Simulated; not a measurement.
# What HF and r²SCAN cost for AlH3SeS

AlH3SeS has 6 atoms, and is taken here as neutral and with spin multiplicity 1. A run at the r²SCAN-D4/def2-SVP level (83 basis functions) needed 13 s, on 1 thread of an Intel Xeon at 2.5 GHz (Skylake/Cascade Lake). Every run below took under a minute.

Neighbour distances: Se–S 2.06 Å, Al–Se 2.67 Å, Al–S 2.43 Å, Al–H 1.55 to 1.60 Å. Single points, computed with an electronic-structure code. Each run used 1 thread of an Intel Xeon at 2.5 GHz (Skylake/Cascade Lake).
- r²SCAN-D4 (def2-SVP, 83 functions; no search from other starts): 13 s; energy −3043.36303 hartree
- HF (STO-3G, 39 functions): 7.6 s; energy −3007.38167 hartree

No ratio is drawn from the two times, since the runs differ in settings. A busy host probably lengthened the runs of r²SCAN-D4/def2-SVP and HF/STO-3G.

The r²SCAN-D4/def2-SVP run was launched with `dft run input.yaml --threads 1 --pin off --max-ram 2610MiB --events-out events.jsonl --progress --plain --runs-dir runs`.

Each time is the wall time of a single run on a shared host, where other jobs can slow it. The times of the program are those of a development build of December 2026. Unless noted, its times include a search for a lower state from other starts. Results belong to these settings; their convergence is not shown here.
